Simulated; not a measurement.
# The cost of calculations on BNH5O2Br

BNH5O2Br has 10 atoms, and is taken here as neutral and with spin multiplicity 1. A geometry optimisation at the B3LYP-D4/def2-SVP level (113 basis functions) took 27 s, on 2 threads of an Intel Xeon 6975P-C (Granite Rapids).

Neighbour distances at the start include: B–O 1.36 to 1.37 Å, B–N 1.49 Å, Br–H 1.48 Å, O–H 0.96 Å. No bond of normal length joins BNH4O2 and HBr, which come within 2.31 Å. Geometry optimisation, run with an electronic-structure code. Settings: def2-SVP (113 functions). B3LYP-D4 took 27 s on 2 threads of an Intel Xeon 6975P-C (Granite Rapids). Result: energy −2806.93223 hartree, dipole 2.51 D.

Neighbour distances at the start include: B–O 1.36 to 1.40 Å, B–N 1.41 Å, Br–H 1.51 Å, O–H 0.97 Å. No bond of normal length joins BNH4O2 and HBr, which come within 2.20 Å. Geometry optimisation, run with an electronic-structure code. Settings: def2-SVP (113 functions). LDA took 42 s on 4 threads of an Intel Xeon Platinum 8175M (Skylake). Result: energy −2801.50688 hartree, dipole 5.11 D.

The B3LYP-D4 run was launched with `dft run input.yaml --threads 2 --pin off --max-ram 3072MiB --backend cpu --events-out ev --progress --plain --runs-dir out`.

Times are wall-clock times, each measured once on a host shared with other jobs, which makes it rough. The times of the program are those of a development build of December 2026. Unless noted, its times include a search for a lower state from other starts. Results belong to these settings; their convergence is not shown here.
